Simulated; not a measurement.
What PBEsol and r²SCAN cost for HO4I

The system is a crystal of composition HO4I. A relaxation of cell and atoms at the r²SCAN+rVV10 level (6 atoms, 6×6×6 k mesh) needed 28 s, on 2 threads of an Intel Xeon 6975P-C (Granite Rapids). Every run below took under five minutes.

Starting cell: 6 atoms, space group F-43m, edges of 5.660 Å, angles of 60°, 21.37 Å³ per atom. Relaxation of cell and atoms, run with an electronic-structure code. Settings: plane waves to 500 eV with PAW; a 6×6×6 k mesh; no spin polarisation. r²SCAN+rVV10 took 28 s on 2 threads of an Intel Xeon 6975P-C (Granite Rapids). Result: relaxed volume 20.72 Å³/atom, no gap.

Starting cell: 6 atoms, edges of 5.641, 5.542 and 5.674 Å, angles of 59.5°, 60.4° and 60.6°, 20.99 Å³ per atom. Relaxation of cell and atoms, computed with an electronic-structure code. Further output: fields on a grid. Settings: plane waves to 420 eV with PAW; a 4×4×4 k mesh; no spin polarisation. PBEsol took 4.6 min on 2 threads of an Intel Xeon 6975P-C (Granite Rapids). Result: relaxed volume 17.50 Å³/atom, gap 2.16 eV.

The r²SCAN+rVV10 run was launched with:
    dft run input.yaml --threads 2 --pin off --max-ram 2211MiB --backend cpu --events-out ev --progress --plain --runs-dir out

Each time is the wall time of a single run on a shared host, where other jobs can slow it. The program was a development build of December 2026, and later builds may differ in speed. Gaps are read on the k mesh, which can miss the band edges. The results hold for the settings shown, and need not be converged.
